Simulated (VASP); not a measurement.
# HfSnSe4: results and run times by method

The system is a slab of composition HfSnSe4. A run at the HSE06 level (6 atoms, 6×6×1 k mesh) finished in 43 min in VASP, on one NVIDIA H100 GPU and 1 MPI rank on an AMD EPYC 7R13 (Zen 3).

Cell: 6 atoms, edges of 3.782, 3.782 and 41.800 Å, angles of 90°, 90° and 120°. Single points with forces and stress, computed with VASP 6.6.1. Settings: plane waves to 400 eV with PAW (Hf_pv, Se, Sn_d); a 6×6×1 k mesh; no spin polarisation. Each run used one NVIDIA H100 GPU and 1 MPI rank on an AMD EPYC 7R13 (Zen 3).

| Method | Gap (eV) | Largest force (eV/Å) | Wall time |
| --- | --- | --- | --- |
| PBE | 0.48 | 0.112 | 62 s |
| HSE06 | 1.15 | 0.530 | 43 min |

No ratio is drawn from the two times, since the runs differ in settings. The gap is 0.67 eV wider with HSE06 than with PBE. The time of HSE06 includes a first step with PBE, which took 38 s.

Each step of the HSE06 run was launched with `mpirun -np 1 vasp_std > vasp.out`.

Each time is the wall time of a single run on a host shared with other jobs, which makes it rough. Other jobs may have used the GPU too. Gaps lie between the cell's highest filled and lowest empty level on the k mesh. Results belong to these settings; their convergence is not shown here.
